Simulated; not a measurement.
# C2H7BS2 at 11 levels of theory: results, times and hardware

C2H7BS2 has 12 atoms, and is taken here as neutral and with spin multiplicity 1. A run at the CCSD(T)/def2-TZVPP level (275 basis functions) took 3.4 min, on 4 threads of an Intel Xeon Platinum 8488C (Sapphire Rapids). Every run below took under five minutes.

Neighbour distances include: S–S 2.05 Å, B–S 1.91 to 2.08 Å, B–C 1.58 Å, S–H 1.35 Å. Single points, run with an electronic-structure code. Hardware for each run: 4 threads of an Intel Xeon Platinum 8488C (Sapphire Rapids).

| Method | Basis | Energy (hartree) | Correlation energy (hartree) | HOMO–LUMO gap (eV) | Dipole (D) | Wall time | Notes |
| --- | --- | --- | --- | --- | --- | --- | --- |
| LDA | def2-TZVPP (275 functions) | −897.97024 | – | 3.33 | – | 2.3 s |  |
| revPBE-D4 | def2-TZVPP (275 functions) | −901.61640 | – | 3.44 | – | 3.3 s |  |
| B97M-V | def2-TZVPP (275 functions) | −901.57245 | – | 4.03 | – | 10 s |  |
| r²SCAN-D4 | def2-TZVPP (275 functions) | −901.63974 | – | 3.85 | 1.54 | 7.0 s | also forces |
| HSE06-D4 | def2-TZVPP (275 functions) | −901.33370 | – | 4.84 | – | 6.5 s |  |
| PBE0-D4 | def2-TZVPP (275 functions) | −901.35616 | – | 5.62 | – | 6.0 s |  |
| r²SCANh-D4 | def2-TZVPP (275 functions) | −901.63313 | – | 4.67 | – | 8.0 s |  |
| PBE-QIDH | def2-TZVPP (275 functions) | −901.16055 | – | – | – | 11 s | 13 frozen orbitals |
| MP2 | def2-QZVPP (521 functions) | −900.55217 | −0.88555 | – | – | 45 s | 13 frozen orbitals |
| RPA@PBE | def2-TZVPP (275 functions) | −900.98286 | −1.39927 | – | – | 8.5 s | 13 frozen orbitals |
| CCSD(T) | def2-TZVPP (275 functions) | −900.56338 | −0.92389 | – | – | 3.4 min | 13 frozen orbitals |

On like hardware and at like settings, PBE-QIDH/def2-TZVPP took about 4.9 times as long as LDA/def2-TZVPP, RPA@PBE/def2-TZVPP about 3.8 times and CCSD(T)/def2-TZVPP about 91 times. No ratio to LDA/def2-TZVPP is drawn for r²SCAN-D4/def2-TZVPP or MP2/def2-QZVPP, since the runs differ in settings.

The CCSD(T)/def2-TZVPP run was launched with `dft run in.yaml --threads 4 --pin off --events-out ev --progress --plain --max-ram 10444MiB`.

Times are wall-clock times, each measured once on a host shared with other jobs, which makes it rough. The program was a development build of December 2026, and later builds may differ in speed. Unless noted, its times include a search for a lower state from other starts. The results hold for the settings shown, and need not be converged.
